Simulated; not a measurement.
# How long does RPA@PBE take for Zr2Se4?

Zr2Se4 has 6 atoms, and is taken here with a charge of −1 and with spin multiplicity 2. A run at the RPA@PBE/def2-SVPD level (232 basis functions) needed 21 s, on 4 threads of an Intel Xeon Platinum 8488C (Sapphire Rapids), building on an earlier run. Every run below took under a minute.

Neighbour distances: Zr–Zr 2.53 Å, Zr–Se 2.66 to 2.67 Å. Single points, computed with an electronic-structure code. Settings: unrestricted. Each one ran with 4 threads of an Intel Xeon Platinum 8488C (Sapphire Rapids).
- PBE-D4 (def2-SVP, 190 functions; no search from other starts; core potential; started from an earlier run; also forces): 8.5 s; energy −9698.09235 hartree
- r²SCAN-D4 (def2-SVP, 190 functions; no search from other starts; core potential; started from an earlier run): 34 s; energy −9699.51286 hartree
- HF (STO-3G, 126 functions; no search from other starts): 5.5 s; energy −16500.98415 hartree
- PBE0-D4 (def2-SVP, 190 functions; core potential; started from an earlier run): 42 s; energy −9698.32428 hartree
- MP2 (def2-SVPD, 232 functions; 36 frozen orbitals; no search from other starts; core potential; started from an earlier run): 30 s; energy −9693.00960 hartree, correlation energy −1.50222 hartree
- RPA@PBE (def2-SVPD, 232 functions; 36 frozen orbitals; no search from other starts; core potential; started from an earlier run): 21 s; energy −9693.54362 hartree, correlation energy −2.16534 hartree

No ratio to PBE-D4/def2-SVP is drawn for the higher levels, since the runs differ in settings. The highest filled level lies above zero in at least one run, where the extra charge is then held only by the finite basis. ⟨S²⟩ of the unrestricted determinant reaches 1.43, against 0.75 for a pure spin state.

The RPA@PBE/def2-SVPD run was launched with `dft run in.yaml --threads 4 --pin off --events-out ev --progress --plain --max-ram 4787MiB`.

Times are wall-clock times, each measured once on a shared host, where other jobs can slow it. The program was a development build of December 2026, and later builds may differ in speed. Unless noted, its times include a search for a lower state from other starts. The results hold for the settings shown, and need not be converged.
